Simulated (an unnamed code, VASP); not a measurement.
# What r²SCAN cost for CrHg

The system is a crystal of composition CrHg. A relaxation of cell and atoms at the r²SCAN level (2 atoms, 12×12×12 k mesh) needed 40 min in VASP, with 1 MPI rank on an AMD EPYC 7R13 (Zen 3).

Starting cell: 2 atoms, space group Pm-3m, edges of 3.292 Å, angles of 90°, 17.84 Å³ per atom. Relaxation of cell and atoms, run with VASP 6.6.1. Further output: populations. Settings: plane waves to 550 eV with PAW (Cr_pv, Hg); a 12×12×12 k mesh; spin-polarised. r²SCAN took 40 min with 1 MPI rank on an AMD EPYC 7R13 (Zen 3). Result: relaxed volume 18.68 Å³/atom, no gap, net moment 4.09 μB.

The time of r²SCAN includes a first relaxation with PBE, which took 10 min. A busy host probably lengthened the run of r²SCAN.

Starting cell: 2 atoms, space group Pm-3m, edges of 3.258 Å, angles of 90°, 17.29 Å³ per atom. Relaxation of cell and atoms, run with the unnamed code. Further output: populations. Settings: plane waves to 420 eV with PAW; a 14×14×14 k mesh; spin-polarised; PBEsol. Result: relaxed volume 17.49 Å³/atom, no gap, net moment 3.69 μB.

Each step of the r²SCAN run was launched with `mpirun -np 1 vasp_std > vasp.out`.

Each time is the wall time of a single run on a host shared with other jobs, which makes it rough. The results hold for the settings shown, and need not be converged.
